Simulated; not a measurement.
How long does ωB97X take for C2H5ClF2Si?

C2H5ClF2Si (SMILES FC[SiH](F)CCl) has 11 atoms, and is taken here as neutral and with spin multiplicity 3, which need not be its ground state. A run at the ωB97X/def2-SVPD level (177 basis functions) needed 25 s, on 4 threads of an Intel Xeon Platinum 8488C (Sapphire Rapids). Every run below took under a minute.

Neighbour distances include: Si–F 1.60 Å, C–Cl 1.79 Å, Si–C 1.87 to 1.88 Å, C–F 1.39 Å. Single points with forces, run with an electronic-structure code. Settings: unrestricted. Hardware for each run: 4 threads of an Intel Xeon Platinum 8488C (Sapphire Rapids).

Method  Basis                      Energy (hartree)  Dipole (D)  Wall time
ωB97    6-31G (72 functions)       −1028.17040       2.39        7.5 s
ωB97X   def2-SVPD (177 functions)  −1027.92795       1.43        25 s

No ratio is drawn from the two times, since the runs differ in settings.

The ωB97X/def2-SVPD run was launched with:
    dft run in.yaml --threads 4 --pin off --events-out ev --progress --plain --max-ram 10444MiB

Times are wall-clock times, each measured once on a shared host, where other jobs can slow it. The program was a development build of December 2026, and later builds may differ in speed. Unless noted, its times include a search for a lower state from other starts. The results hold for the settings shown, and need not be converged.
